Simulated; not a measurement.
# CH5ClSiZn: results and run times by method

CH5ClSiZn has 9 atoms, and is taken here with a charge of +1 and with spin multiplicity 2. A run at the PBE0/def2-SVPD level (145 basis functions) needed 4.2 s, on 4 threads of an Intel Xeon 6975P-C (Granite Rapids). Every run below took under ten seconds.

Neighbour distances include: Zn–C 1.96 Å, Si–Cl 2.08 Å, Si–C 1.84 Å, Zn–H 1.54 Å. Single points with forces, computed with an electronic-structure code. Settings: unrestricted. Each run used 4 threads of an Intel Xeon 6975P-C (Granite Rapids).

| Method | Basis | Energy (hartree) | Wall time | Notes |
| --- | --- | --- | --- | --- |
| revPBE-D4 | STO-3G (46 functions) | −2540.20604 | 6.0 s | no search from other starts |
| PBE0 | def2-SVPD (145 functions) | −2568.80881 | 4.2 s |  |

No cost ratio is given, since the runs differ in settings.

The PBE0/def2-SVPD run was launched with `dft run in.yaml --threads 4 --pin off --events-out ev --progress --plain --max-ram 10444MiB`.

Each time is the wall time of a single run on a shared host, where other jobs can slow it. The times of the program are those of a development build of December 2026. Unless noted, its times include a search for a lower state from other starts. The results hold for the settings shown, and need not be converged.
